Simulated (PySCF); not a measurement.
# Timings for C4H7FO: OLYP and PBE0

C4H7FO (SMILES COC1CC1F) has 13 atoms, and is taken here as neutral and with spin multiplicity 1. A TDDFT calculation at the PBE0/def2-SVPD level (182 basis functions) took 15 s in PySCF, on 1 thread of an Intel Xeon 6975P-C (Granite Rapids). Every run below took under a minute.

Neighbour distances: C–F 1.36 Å, C–O 1.39 to 1.41 Å, C–C 1.49 to 1.51 Å, C–H 1.08 to 1.10 Å. TDDFT calculations with polarisability, run with PySCF 2.14.0 (with in-house routines). Settings: density fitting. Hardware for each run: 1 thread of an Intel Xeon 6975P-C (Granite Rapids).

| Method | Basis | Lowest singlet excitation (eV) | HOMO–LUMO gap (eV) | Wall time | Notes |
| --- | --- | --- | --- | --- | --- |
| OLYP | cc-pVDZ (119 functions) | 6.64 | 6.53 | 11 s | 3 singlets |
| PBE0 | def2-SVPD (182 functions) | 7.16 | 8.38 | 15 s | 6 singlets and 2 triplets; also fields on a grid |

No ratio is drawn from the two times, since the runs differ in settings.

Each time is the wall time of a single run on a shared host, where other jobs can slow it. Results belong to these settings; their convergence is not shown here.
